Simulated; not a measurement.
# What r²SCAN and PBE0 cost for AlNH5S

AlNH5S (SMILES [NH2][AlH2-][SH]) has 8 atoms, and is taken here with a charge of −1 and with spin multiplicity 3, which need not be its ground state. A run at the PBE0/def2-TZVPD level (171 basis functions) finished in 47 s, on 2 threads of an Arm Neoverse N1.

Neighbour distances include: Al–S 2.36 Å, Al–N 1.86 Å, S–H 1.35 Å, Al–H 1.63 Å. Single point, computed with an electronic-structure code. Settings: def2-TZVPD (171 functions); unrestricted. PBE0 took 47 s on 2 threads of an Arm Neoverse N1. Result: energy −698.06750 hartree.

Another geometry was used too. Neighbour distances include: Al–S 2.28 Å, Al–N 1.82 Å, S–H 1.32 Å, Al–H 1.59 Å. Single point, computed with an electronic-structure code. Settings: def2-SVPD (111 functions); unrestricted; no search from other starts. r²SCAN-D4 took 7.5 s on 2 threads of an Arm Neoverse N1. Result: energy −698.02729 hartree.

The PBE0/def2-TZVPD run was launched with `dft run input.yaml --threads 2 --pin off --max-ram 4350MiB --events-out events.jsonl --progress --plain --runs-dir runs`.

Each time is the wall time of a single run on a shared host, where other jobs can slow it. The times of the program are those of a development build of December 2026. Unless noted, its times include a search for a lower state from other starts. The results hold for the settings shown, and need not be converged.
